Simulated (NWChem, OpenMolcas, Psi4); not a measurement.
# C2H2AlF at 8 levels of theory: results, times and hardware

C2H2AlF (SMILES C#[C][AlH][F]) has 6 atoms, and is taken here as neutral and with spin multiplicity 1. A run at the CCSD(T)/def2-SVP level (70 basis functions) took 17 s in OpenMolcas, on 1 thread of an Arm Neoverse V2.

Neighbour distances include: Al–F 1.65 Å, Al–C 1.89 Å, C–C 1.21 Å, Al–H 1.57 Å. Single points, run with OpenMolcas 26.06. Each one ran with 1 thread of an Arm Neoverse V2.

| Method | Basis | Energy (hartree) | Correlation energy (hartree) | HOMO–LUMO gap (eV) | Dipole (D) | Wall time | Notes |
| --- | --- | --- | --- | --- | --- | --- | --- |
| PBE | 6-31G (44 functions) | −419.27593 | – | 4.80 | 2.17 | 9.3 s | also forces |
| HF | def2-SVP (70 functions) | −418.06387 | – | 12.67 | 2.07 | 3.6 s | also forces |
| B3LYP | 6-31G* (68 functions) | −419.69809 | – | 6.37 | 1.81 | 14 s | Cartesian functions; also forces |
| PBE0 | def2-SVP (70 functions) | −419.17022 | – | 6.99 | 1.82 | 13 s | also forces |
| CCSD(T) | def2-SVP (70 functions) | −418.59288 | −0.52901 | – | – | 17 s | 8 frozen orbitals |

At the same numerical settings on the same kind of machine, PBE0/def2-SVP took about 3.7 times as long as HF/def2-SVP. No ratio to HF/def2-SVP is drawn for B3LYP/6-31G* or CCSD(T)/def2-SVP, since the runs differ in settings.

The geometry is the same as above. Single points, run with NWChem 7.3.0.

| Method | Basis | Energy (hartree) | Dipole (D) | Hardware |
| --- | --- | --- | --- | --- |
| SVWN5 | 6-311+G** (108 functions) | −417.34702 | 2.02 | 1 thread, Intel Xeon Platinum 8488C (Sapphire Rapids) |
| r²SCAN-D3(BJ) | def2-SVPD | −419.37640 | – | 1 thread, Intel Xeon 6975P-C (Granite Rapids) |
| B3LYP | pcseg-1 (70 functions) | −419.67990 | 2.00 | 1 thread, AMD EPYC 7571 |

No ratio to SVWN5/6-311+G** is drawn for r²SCAN-D3(BJ)/def2-SVPD or B3LYP/pcseg-1, since the runs differ in hardware and settings.

The geometry is the same as above. Single points, computed with Psi4 1.11. Settings: aug-cc-pVDZ (114 functions). Hardware for each run: 1 thread of an Intel Xeon Platinum 8488C (Sapphire Rapids).

| Method | Energy (hartree) | Correlation energy (hartree) | HOMO–LUMO gap (eV) | Dipole (D) | Notes |
| --- | --- | --- | --- | --- | --- |
| HF | −418.30198 | – | 11.87 | 2.02 |  |
| MP2 | −418.82514 | −0.52316 | – | – | 8 frozen orbitals |

The CCSD(T)/def2-SVP run was launched with `pymolcas mol.inp > mol.log`.

Times are wall-clock times, each measured once on a shared host, where other jobs can slow it. The results hold for the settings shown, and need not be converged.
